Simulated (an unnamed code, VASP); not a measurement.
# MgZn4O at 2 levels of theory: results, times and hardware

The system is a crystal of composition MgZn4O. A run at the r²SCAN level (6 atoms, 12×12×4 k mesh) took 1.9 min in the unnamed code, on 1 thread of an Intel Xeon at 2.5 GHz (Skylake/Cascade Lake).

Starting cell: 6 atoms, space group P3m1, edges of 4.587, 4.587 and 5.270 Å, angles of 90°, 90° and 120°, 16.00 Å³ per atom. Relaxation of cell and atoms, computed with VASP 6.6.1. Settings: plane waves to 600 eV with PAW (Mg, O, Zn); a 4×4×3 k mesh; no spin polarisation; PBE. Result: relaxed volume 17.57 Å³/atom, no gap.

Another cell: 6 atoms, space group P3m1, edges of 3.007, 3.007 and 11.185 Å, angles of 90°, 90° and 120°, 14.60 Å³ per atom. Single point with forces and stress, computed with the unnamed code. Settings: plane waves to 500 eV with PAW; a 12×12×4 k mesh; no spin polarisation. r²SCAN took 1.9 min on 1 thread of an Intel Xeon at 2.5 GHz (Skylake/Cascade Lake). Result: no gap, pressure −3.9 GPa, largest force 0.147 eV/Å.

The r²SCAN run was launched with `dft run input.yaml --threads 1 --pin off --max-ram 2560MiB --backend cpu --events-out ev --progress --plain --runs-dir out`.

Each time is the wall time of a single run on a host shared with other jobs, which makes it rough. The unnamed code was a development build of December 2026, and later builds may differ in speed. The results hold for the settings shown, and need not be converged.
